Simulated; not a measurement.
# What HF and r²SCAN cost for PSO2

PSO2 (SMILES O=S1O[P]1) has 4 atoms, and is taken here as neutral and with spin multiplicity 2. A run at the r²SCAN-D4/def2-SVP level (64 basis functions) finished in 1.5 s, on 1 thread of an Intel Xeon 6975P-C (Granite Rapids).

Neighbour distances: P–S 2.15 Å, S–O 1.44 to 1.71 Å, P–O 1.67 Å. Single points, run with an electronic-structure code. Settings: unrestricted. Each one ran with 1 thread of an Intel Xeon 6975P-C (Granite Rapids).

| Method | Basis | Energy (hartree) | Wall time | Notes |
| --- | --- | --- | --- | --- |
| r²SCAN-D4 | def2-SVP (64 functions) | −889.42909 | 1.5 s | no search from other starts |
| HF | STO-3G (28 functions) | −877.56899 | 0.60 s |  |

No ratio is drawn from the two times, since the runs differ in settings. ⟨S²⟩ of the unrestricted determinant reaches 1.54, against 0.75 for a pure spin state.

The r²SCAN-D4/def2-SVP run was launched with `dft run input.yaml --threads 1 --pin off --max-ram 2610MiB --events-out events.jsonl --progress --plain --runs-dir runs`.

Each time is the wall time of a single run on a shared host, where other jobs can slow it. The program was a development build of December 2026, and later builds may differ in speed. Unless noted, its times include a search for a lower state from other starts. Results belong to these settings; their convergence is not shown here.
